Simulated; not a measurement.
The cost of calculations on Pb3S5

Pb3S5 has 8 atoms, and is taken here as neutral and with spin multiplicity 1. A run at the CCSD(T)/def2-SVP level (168 basis functions) needed 88 s, on 4 threads of an Arm Neoverse V2, building on an earlier run. Every run below took under five minutes.

Neighbour distances: Pb–S 2.55 to 2.80 Å, S–S 2.15 Å. Single points, computed with an electronic-structure code. Settings: no search from other starts; core potential; started from an earlier run. Hardware for each run: 4 threads of an Arm Neoverse V2.

Method     Basis                      Energy (hartree)  Correlation energy (hartree)  HOMO–LUMO gap (eV)  Dipole (D)  Wall time  Notes
LDA        def2-TZVP (335 functions)  −2562.40088       –                             2.34                –           4.8 s
PBE-D4     def2-TZVP (335 functions)  −2569.25044       –                             2.43                3.13        10 s       also forces
r²SCAN-D4  def2-TZVP (335 functions)  −2570.10650       –                             2.78                –           20 s
BHLYP-D4   def2-TZVP (335 functions)  −2569.60216       –                             5.80                –           23 s
PBE0-D4    def2-TZVP (335 functions)  −2569.28548       –                             4.23                –           23 s
B2PLYP     def2-TZVP (335 functions)  −2568.63924       –                             –                   –           32 s       37 frozen orbitals
MP2        def2-TZVP (335 functions)  −2565.53935       −2.07766                      –                   –           24 s       37 frozen orbitals
CCSD(T)    def2-SVP (168 functions)   −2563.78622       −1.02624                      –                   –           88 s       37 frozen orbitals

No ratio to PBE-D4/def2-TZVP is drawn for the higher levels, since the runs differ in settings.

The CCSD(T)/def2-SVP run was launched with:
    dft run in.yaml --threads 4 --pin off --events-out ev --progress --plain --max-ram 4787MiB

Times are wall-clock times, each measured once on a host shared with other jobs, which makes it rough. The times of the program are those of a development build of December 2026. Results belong to these settings; their convergence is not shown here.
